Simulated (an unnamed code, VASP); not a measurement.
# Ga3Al6P3 at 2 levels of theory: results, times and hardware

The system is an interface cell of composition Ga3Al6P3. A relaxation of the atoms and part of the cell at the r²SCAN level (12 atoms, 9×9×2 k mesh) finished in 2.5 min in the unnamed code, on 8 threads of an Arm Neoverse V1.

Cell: 12 atoms, edges of 3.812, 3.812 and 15.172 Å, angles of 90°. Single point with forces and stress, run with VASP 6.6.1. Settings: plane waves to 400 eV with PAW (Al, Ga_d, P); a 9×9×2 k mesh; no spin polarisation; LDA, with 1 MPI rank on an Intel Xeon. Result: no gap, largest force 0.007 eV/Å.

Another structure of this composition, at the start: 12 atoms, edges of 3.855, 3.855 and 14.802 Å, angles of 90°. Relaxation of the atoms and part of the cell, run with the unnamed code. Further output: populations. Settings: plane waves to 500 eV with PAW; a 9×9×2 k mesh; no spin polarisation. r²SCAN took 2.5 min on 8 threads of an Arm Neoverse V1. Result: no gap.

The r²SCAN run was launched with `dft run input.yaml --threads 8 --pin off --max-ram 20480MiB --backend cpu --events-out ev --progress --plain --runs-dir out`.

Times are wall-clock times, each measured once on a host shared with other jobs, which makes it rough. The times of the unnamed code are those of a development build of December 2026. Results belong to these settings; their convergence is not shown here.
